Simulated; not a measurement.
# Timings for EuCo2Al9: PBE and r²SCAN

The system is a crystal of composition EuCo2Al9. A relaxation of cell and atoms at the r²SCAN level (12 atoms, 6×6×8 k mesh) took 4.3 min, on 8 threads of an Arm Neoverse N1. Every run below took under five minutes.

Starting cell: 12 atoms, space group P6/mmm, edges of 7.891, 7.891 and 3.911 Å, angles of 90°, 90° and 120°, 17.58 Å³ per atom. Relaxations of cell and atoms, run with an electronic-structure code. Further output: populations and fields on a grid. Settings: a 6×6×8 k mesh; spin-polarised.

| Method | Basis | Relaxed volume (Å³/atom) | Gap (eV) | Net moment (μB) | Wall time | Hardware |
| --- | --- | --- | --- | --- | --- | --- |
| PBE | PAW, 420 eV | 17.40 | none | 6.98 | 56 s | 8 threads, Arm Neoverse V1 |
| r²SCAN | PAW, 500 eV | 17.12 | none | 6.98 | 4.3 min | 8 threads, Arm Neoverse N1 |

No ratio is drawn from the two times, since the runs differ in hardware and settings.

The r²SCAN run was launched with `dft run input.yaml --threads 8 --pin off --max-ram 14336MiB --backend cpu --events-out ev --progress --plain --runs-dir out`.

Times are wall-clock times, each measured once on a host shared with other jobs, which makes it rough. The program was a development build of December 2026, and later builds may differ in speed. Some runs may not have reached the lowest state. The results hold for the settings shown, and need not be converged.
